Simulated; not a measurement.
# How long does r²SCAN take for CH2BLi?

CH2BLi has 5 atoms, and is taken here as neutral and with spin multiplicity 1. A run at the r²SCAN-D4/def2-SVP level (47 basis functions) took 0.88 s, on 1 thread of an Intel Xeon Platinum 8488C (Sapphire Rapids). Every run below took under ten seconds.

Neighbour distances include: B–C 1.34 Å, Li–C 2.07 Å, Li–B 2.63 Å, B–H 1.15 Å. Single points, run with an electronic-structure code. Each one ran with 1 thread of an Intel Xeon Platinum 8488C (Sapphire Rapids).

| Method | Basis | Energy (hartree) | Wall time | Notes |
| --- | --- | --- | --- | --- |
| r²SCAN-D4 | def2-SVP (47 functions) | −71.26719 | 0.88 s | no search from other starts |
| HF | STO-3G (17 functions) | −69.94799 | 0.10 s |  |

No ratio is drawn from the two times, since the runs differ in settings.

The r²SCAN-D4/def2-SVP run was launched with `dft run input.yaml --threads 1 --pin off --max-ram 2610MiB --events-out events.jsonl --progress --plain --runs-dir runs`.

Times are wall-clock times, each measured once on a shared host, where other jobs can slow it. The program was a development build of December 2026, and later builds may differ in speed. Unless noted, its times include a search for a lower state from other starts. The results hold for the settings shown, and need not be converged.
